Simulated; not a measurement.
# C4H4Cl2Si at 2 levels of theory: results, times and hardware

C4H4Cl2Si (SMILES ClC1=C[SiH2]C(Cl)=C1) has 11 atoms, and is taken here as neutral and with spin multiplicity 1. A run at the r²SCAN-D4/def2-SVP level (130 basis functions) took 3.9 s, on 2 threads of an Arm Neoverse V1. Every run below took under ten seconds.

Neighbour distances include: C–Cl 1.71 to 1.72 Å, Si–C 1.88 to 1.91 Å, C–C 1.34 to 1.46 Å, Si–H 1.46 Å. Single points, run with an electronic-structure code. Each run used 2 threads of an Arm Neoverse V1.
- r²SCAN-D4 (def2-SVP, 130 functions; no search from other starts): 3.9 s; energy −1364.01871 hartree, HOMO–LUMO gap 3.20 eV
- HF (STO-3G, 51 functions): 0.34 s; energy −1346.66974 hartree

No ratio is drawn from the two times, since the runs differ in settings.

The r²SCAN-D4/def2-SVP run was launched with `dft run input.yaml --threads 2 --pin off --max-ram 5220MiB --events-out events.jsonl --progress --plain --runs-dir runs`.

Times are wall-clock times, each measured once on a host shared with other jobs, which makes it rough. The times of the program are those of a development build of December 2026. Unless noted, its times include a search for a lower state from other starts. Results belong to these settings; their convergence is not shown here.
